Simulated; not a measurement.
# How long does r²SCAN take for CH2OSSb?

CH2OSSb (SMILES [C-]#[O+].[H][S+]=[Sb][H]) has 6 atoms, and is taken here with a charge of +1 and with spin multiplicity 1. A run at the r²SCAN-D4/def2-SVP level (82 basis functions) needed 2.3 s, on 2 threads of an Intel Xeon at 2.5 GHz (Skylake/Cascade Lake). Every run below took under ten seconds.

Neighbour distances: Sb–S 2.35 Å, C–O 1.12 Å, Sb–H 1.74 Å, S–H 1.34 Å. No bond of normal length joins CO and SbH2S, which come within 2.81 Å. Single points, computed with an electronic-structure code. Each one ran with 2 threads of an Intel Xeon at 2.5 GHz (Skylake/Cascade Lake).

| Method | Basis | Energy (hartree) | HOMO–LUMO gap (eV) | Wall time | Notes |
| --- | --- | --- | --- | --- | --- |
| r²SCAN-D4 | def2-SVP (82 functions) | −752.45087 | 2.27 | 2.3 s | no search from other starts; core potential |
| HF | STO-3G (48 functions) | −6756.71204 | – | 0.94 s |  |

No ratio is drawn from the two times, since the runs differ in settings.

The r²SCAN-D4/def2-SVP run was launched with `dft run input.yaml --threads 2 --pin off --max-ram 4350MiB --events-out events.jsonl --progress --plain --runs-dir runs`.

Each time is the wall time of a single run on a shared host, where other jobs can slow it. The program was a development build of December 2026, and later builds may differ in speed. Unless noted, its times include a search for a lower state from other starts. Results belong to these settings; their convergence is not shown here.
